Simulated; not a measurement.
# How long does HSE06 take for CrCu31I32?

The system is a supercell of composition CrCu31I32 with a charge of −1 per cell. A run at the HSE06 level (64 atoms, 1×1×1 shifted k mesh) finished in 75 s, on one NVIDIA GB200 GPU and 8 threads of an Arm Neoverse V2.

Cell: 64 atoms, edges of 11.882 Å, angles of 90°, 26.21 Å³ per atom. Single point with forces, populations and analysis of states, run with an electronic-structure code. Settings: plane waves to 420 eV with PAW; a 1×1×1 shifted k mesh; no spin polarisation; symmetry off. HSE06 took 75 s on one NVIDIA GB200 GPU and 8 threads of an Arm Neoverse V2. Result: gap 1.05 eV, largest force 0.576 eV/Å.

The forces show that the atoms are well away from equilibrium.

Starting cell: 64 atoms, edges of 11.882 Å, angles of 90°, 26.21 Å³ per atom. Its atoms' positions may differ from those above. Relaxation of the atoms, computed with an electronic-structure code. Further output: populations. Settings: plane waves to 420 eV with PAW; a 1×1×1 shifted k mesh; no spin polarisation; symmetry off. PBEsol took 9.2 s on one NVIDIA GB200 GPU and 8 threads of an Arm Neoverse V2. Result: gap 0.30 eV.

The HSE06 run was launched with `dft run in.yaml --threads 8 --pin off --max-ram 118750MiB --runs-dir r --events-out ev --progress --plain --backend cuda --devices 0, --max-vram 170GiB`.

Times are wall-clock times, each measured once on a shared host, where other jobs can slow it. Other jobs may have used the GPU too. The times of the program are those of a development build of December 2026. Gaps lie between the cell's highest filled and lowest empty level on the k mesh. Results belong to these settings; their convergence is not shown here.
